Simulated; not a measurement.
C2H4N at 6 levels of theory: results, times and hardware

C2H4N has 7 atoms, and is taken here as neutral and with spin multiplicity 2. A run at the CCSD(T)/def2-TZVPP level (149 basis functions) took 42 s, on 2 threads of an Arm Neoverse V2. Every run below took under a minute.

Neighbour distances: C–N 1.54 Å, C–C 1.32 Å, N–H 1.02 to 1.03 Å, C–H 1.09 Å. Single points, run with an electronic-structure code. Settings: def2-TZVPP (149 functions); unrestricted. Hardware for each run: 2 threads of an Arm Neoverse V2.

Method     Energy (hartree)  Correlation energy (hartree)  Wall time  Notes
PBE-D4     −133.06438        –                             1.6 s
r²SCAN-D4  −133.15374        –                             3.6 s
B3LYP-D4   −133.24392        –                             1.8 s
PBE0-D4    −133.07222        –                             1.9 s
ωB97M-V    −133.17143        –                             6.0 s
CCSD(T)    −132.94971        −0.55830                      42 s       3 frozen orbitals

No ratio to PBE-D4 is drawn for the higher levels, because of different settings or searches for a lower state.

The CCSD(T) run was launched with:
    dft run in.yaml --threads 2 --pin off --events-out ev --progress --plain --max-ram 4352MiB

Times are wall-clock times, each measured once on a host shared with other jobs, which makes it rough. The times of the program are those of a development build of December 2026. Unless noted, its times include a search for a lower state from other starts. Results belong to these settings; their convergence is not shown here.
